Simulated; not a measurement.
# The cost of calculations on Al2H3F

Al2H3F has 6 atoms, and is taken here as neutral and with spin multiplicity 1. A run at the CCSD(T)/def2-TZVPP level (157 basis functions) needed 11 s, on 2 threads of an Intel Xeon Platinum 8259CL (Cascade Lake). Every run below took under a minute.

Neighbour distances: Al–Al 2.72 Å, Al–F 1.65 Å, Al–H 1.60 Å. Single points, computed with an electronic-structure code. Settings: def2-TZVPP (157 functions). Each one ran with 2 threads of an Intel Xeon Platinum 8259CL (Cascade Lake).

| Method | Energy (hartree) | Correlation energy (hartree) | HOMO–LUMO gap (eV) | Wall time | Notes |
| --- | --- | --- | --- | --- | --- |
| PBE-D4 | −586.22920 | – | – | 1.4 s |  |
| r²SCAN-D4 | −586.49951 | – | – | 2.5 s |  |
| B3LYP-D4 | −586.66046 | – | – | 1.8 s |  |
| PBE0-D4 | −586.27376 | – | 6.14 | 1.6 s |  |
| ωB97M-V | −586.53746 | – | – | 5.5 s |  |
| CCSD(T) | −585.57518 | −0.45526 | – | 11 s | 11 frozen orbitals |

At the same numerical settings on the same kind of machine, r²SCAN-D4 took about 1.8 times as long as PBE-D4, ωB97M-V about 4.1 times and CCSD(T) about 7.8 times.

The CCSD(T) run was launched with `dft run in.yaml --threads 2 --pin off --events-out ev --progress --plain --max-ram 4352MiB`.

Each time is the wall time of a single run on a host shared with other jobs, which makes it rough. The program was a development build of December 2026, and later builds may differ in speed. Unless noted, its times include a search for a lower state from other starts. The results hold for the settings shown, and need not be converged.
